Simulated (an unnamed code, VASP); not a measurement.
# Timings for H9O4Cl: r²SCAN

The system is a disordered cell of composition H9O4Cl. A relaxation of the atoms at the r²SCAN-D3(BJ) level (14 atoms, 1×1×1 k mesh) took 3.5 min in the unnamed code, on 1 thread of an Arm Neoverse V2.

Starting cell: 14 atoms, edges of 5.730 Å, angles of 90°, 13.44 Å³ per atom. Relaxation of the atoms, run with the unnamed code. Settings: plane waves to 500 eV with PAW; a 1×1×1 k mesh; no spin polarisation. r²SCAN-D3(BJ) took 3.5 min on 1 thread of an Arm Neoverse V2. Result: gap 5.84 eV.

Another structure of this composition: 14 atoms, edges of 6.058 Å, angles of 90°, 15.88 Å³ per atom. Single point with forces and stress, computed with VASP 6.6.1. Settings: plane waves to 520 eV with PAW (Cl, H, O); a 1×1×1 k mesh; no spin polarisation; PBEsol. Result: pressure −0.2 GPa, largest force 0.198 eV/Å.

The r²SCAN-D3(BJ) run was launched with `dft run input.yaml --threads 1 --pin off --max-ram 3072MiB --backend cpu --events-out ev --progress --plain --runs-dir out`.

Times are wall-clock times, each measured once on a host shared with other jobs, which makes it rough. The times of the unnamed code are those of a development build of December 2026. Gaps lie between the cell's highest filled and lowest empty level on the k mesh. The 1×1×1 mesh is coarse, and a denser one would cost more. Results belong to these settings; their convergence is not shown here.
